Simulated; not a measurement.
# Timings for C2H4F3GeNSi: r²SCAN, CCSD(T) and more

C2H4F3GeNSi (SMILES N#[C][GeH2][SiH2]C(F)(F)F) has 12 atoms, and is taken here as neutral and with spin multiplicity 1. A run at the CCSD(T)/def2-SVP level (154 basis functions) needed 2.5 min, on 2 threads of an Intel Xeon at 2.5 GHz (Skylake/Cascade Lake). Every run below took under five minutes.

Neighbour distances include: Ge–Si 2.39 Å, Ge–C 1.94 Å, Si–C 1.94 Å, C–F 1.34 to 1.35 Å. Single points, computed with an electronic-structure code. Hardware for each run: 2 threads of an Intel Xeon at 2.5 GHz (Skylake/Cascade Lake).

| Method | Basis | Energy (hartree) | Correlation energy (hartree) | Wall time | Notes |
| --- | --- | --- | --- | --- | --- |
| MP2 | def2-TZVPP (332 functions) | −2796.93496 | −1.60963 | 42 s | 20 frozen orbitals |
| CCSD(T) | def2-SVP (154 functions) | −2795.78012 | −1.35400 | 2.5 min | 20 frozen orbitals |

No ratio is drawn from the two times, since the runs differ in settings.

Another geometry was used too. Neighbour distances include: Ge–Si 2.34 Å, Ge–C 1.91 Å, Si–C 1.94 Å, C–F 1.34 to 1.35 Å. Single point, computed with an electronic-structure code. Settings: def2-SVP (154 functions); no search from other starts. r²SCAN-D4 took 6.0 s on 2 threads of an Intel Xeon at 2.5 GHz (Skylake/Cascade Lake). Result: energy −2798.46208 hartree, HOMO–LUMO gap 6.55 eV.

The CCSD(T)/def2-SVP run was launched with `dft run input.yaml --threads 2 --pin off --max-ram 5220MiB --events-out events.jsonl --progress --plain --runs-dir runs`.

Times are wall-clock times, each measured once on a shared host, where other jobs can slow it. The program was a development build of December 2026, and later builds may differ in speed. Unless noted, its times include a search for a lower state from other starts. Results belong to these settings; their convergence is not shown here.
